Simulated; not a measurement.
# Timings for AlSi2PH6: MP2 and CCSD(T)

AlSi2PH6 (SMILES [AlH2][SiH]1[SiH2]P1) has 10 atoms, and is taken here as neutral and with spin multiplicity 1. A run at the CCSD(T)/def2-SVP level (102 basis functions) needed 2.8 s, on 2 threads of an Intel Xeon 6975P-C (Granite Rapids).

Neighbour distances include: Si–P 2.27 to 2.33 Å, Si–Si 2.31 Å, Al–Si 2.40 Å, P–H 1.43 Å. Single points, computed with an electronic-structure code. Hardware for each run: 2 threads of an Intel Xeon 6975P-C (Granite Rapids).

| Method | Basis | Energy (hartree) | Correlation energy (hartree) | Wall time | Notes |
| --- | --- | --- | --- | --- | --- |
| MP2 | def2-TZVPP (252 functions) | −1164.49751 | −0.47730 | 4.5 s | 20 frozen orbitals |
| CCSD(T) | def2-SVP (102 functions) | −1164.07313 | −0.45897 | 2.8 s | 20 frozen orbitals |

No cost ratio is given, since the runs differ in settings.

The CCSD(T)/def2-SVP run was launched with `dft run input.yaml --threads 2 --pin off --max-ram 4350MiB --events-out events.jsonl --progress --plain --runs-dir runs`.

Times are wall-clock times, each measured once on a shared host, where other jobs can slow it. The program was a development build of December 2026, and later builds may differ in speed. Unless noted, its times include a search for a lower state from other starts. The results hold for the settings shown, and need not be converged.
